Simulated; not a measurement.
# C4H4BClO at 2 levels of theory: results, times and hardware

C4H4BClO (SMILES OC1=CC(Cl)=CB1) has 11 atoms, and is taken here as neutral and with spin multiplicity 1. A run at the r²SCAN-D4/def2-SVP level (122 basis functions) took 4.2 s, on 2 threads of an AMD EPYC 7R43 (Zen 3). Every run below took under ten seconds.

Neighbour distances include: C–Cl 1.70 Å, C–O 1.36 Å, C–C 1.34 to 1.47 Å, B–C 1.53 to 1.61 Å. Single points, computed with an electronic-structure code. Each run used 2 threads of an AMD EPYC 7R43 (Zen 3).

| Method | Basis | Energy (hartree) | HOMO–LUMO gap (eV) | Wall time | Notes |
| --- | --- | --- | --- | --- | --- |
| r²SCAN-D4 | def2-SVP (122 functions) | −714.53796 | 1.46 | 4.2 s | no search from other starts |
| HF | STO-3G (43 functions) | −704.66039 | – | 0.57 s |  |

No ratio is drawn from the two times, since the runs differ in settings.

The r²SCAN-D4/def2-SVP run was launched with `dft run input.yaml --threads 2 --pin off --max-ram 5220MiB --events-out events.jsonl --progress --plain --runs-dir runs`.

Each time is the wall time of a single run on a shared host, where other jobs can slow it. The program was a development build of December 2026, and later builds may differ in speed. Unless noted, its times include a search for a lower state from other starts. Results belong to these settings; their convergence is not shown here.
